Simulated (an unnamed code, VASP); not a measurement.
# How long does r²SCAN take for B8P7?

The system is a supercell of composition B8P7 with a charge of +2 per cell. A run at the r²SCAN level (15 atoms, 5×5×5 k mesh) finished in 7.7 min in VASP, with 1 MPI rank on an Intel Xeon (Emerald Rapids).

Starting cell: 15 atoms, edges of 5.306, 6.399 and 6.399 Å, angles of 120°, 90° and 90°, 12.54 Å³ per atom. Relaxation of the atoms, run with the unnamed code. Further output: populations. Settings: plane waves to 420 eV with PAW; a 1×1×1 k mesh; spin-polarised; PBE. Result: gap 0.69 eV, net moment 1.00 μB.

Another structure of this composition: 15 atoms, edges of 6.459 Å, angles of 60°, 12.70 Å³ per atom. Single point with forces, stress, populations and fields on a grid, run with VASP 6.6.1. Settings: plane waves to 460 eV with PAW (B, P); a 5×5×5 k mesh; spin-polarised. r²SCAN took 7.7 min with 1 MPI rank on an Intel Xeon (Emerald Rapids). Result: no gap, largest force 1.838 eV/Å.

The forces show that the atoms are well away from equilibrium. The time of r²SCAN includes a first step with PBE, which took 2.4 min.

Each step of the r²SCAN run was launched with `mpirun -np 1 vasp_std > vasp.out`.

Each time is the wall time of a single run on a host shared with other jobs, which makes it rough. Gaps lie between the cell's highest filled and lowest empty level on the k mesh. The 1×1×1 mesh is coarse, and a denser one would cost more. The results hold for the settings shown, and need not be converged.
